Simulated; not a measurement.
What PBE and HSE06 cost for In31SiO48

The system is a supercell of composition In31SiO48 with a charge of −1 per cell. A run at the HSE06 level (80 atoms, 1×1×1 k mesh) finished in 57 s, on 8 threads of an AMD EPYC 9R45 (Zen 5), building on an earlier run. Every run below took under a minute.

Cell: 80 atoms, edges of 10.289 Å, angles of 90°, 13.61 Å³ per atom. Single points with forces, computed with an electronic-structure code. Settings: no spin polarisation. Each one ran with 8 threads of an AMD EPYC 9R45 (Zen 5).

Method  Basis                         k mesh         Gap (eV)  Largest force (eV/Å)  Wall time  Notes
PBE     PAW (an earlier set), 420 eV  2×2×2 shifted  1.30      0.061                 31 s       started from an earlier run; also populations and analysis of states
r²SCAN  PAW (an earlier set), 500 eV  1×1×1          2.79      0.250                 8.5 s
HSE06   PAW (an earlier set), 420 eV  1×1×1          3.00      0.307                 57 s       started from an earlier run; also populations and analysis of states

No ratio to PBE is drawn for r²SCAN or HSE06, since the runs differ in settings. At one k point in this cell, the results of HSE06 may be off.

The HSE06 run was launched with:
    dft run input.yaml --threads 8 --pin off --max-ram 19783MiB --backend cpu --events-out ev --progress --plain --runs-dir out

Times are wall-clock times, each measured once on a host shared with other jobs, which makes it rough. The program was a development build of December 2026, and later builds may differ in speed. Gaps lie between the cell's highest filled and lowest empty level on the k mesh. Results belong to these settings; their convergence is not shown here.
